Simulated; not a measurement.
The cost of calculations on ZnSnSiH4O

ZnSnSiH4O has 8 atoms, and is taken here as neutral and with spin multiplicity 1. A run at the r²SCAN-D4/def2-SVP level (109 basis functions) took 3.3 s, on 2 threads of an Arm Neoverse V2. Every run below took under ten seconds.

Neighbour distances include: Zn–Sn 2.62 Å, Sn–Si 2.48 Å, Zn–Si 2.79 Å, Si–O 1.65 Å. Single points, computed with an electronic-structure code. Each one ran with 2 threads of an Arm Neoverse V2.

Method     Basis                     Energy (hartree)  HOMO–LUMO gap (eV)  Wall time  Notes
r²SCAN-D4  def2-SVP (109 functions)  −2360.39863       2.57                3.3 s      no search from other starts; core potential
HF         STO-3G (63 functions)     −8082.23101       –                   7.8 s

No cost ratio is given, since the runs differ in settings.

The r²SCAN-D4/def2-SVP run was launched with:
    dft run input.yaml --threads 2 --pin off --max-ram 4350MiB --events-out events.jsonl --progress --plain --runs-dir runs

Each time is the wall time of a single run on a shared host, where other jobs can slow it. The program was a development build of December 2026, and later builds may differ in speed. Unless noted, its times include a search for a lower state from other starts. The results hold for the settings shown, and need not be converged.
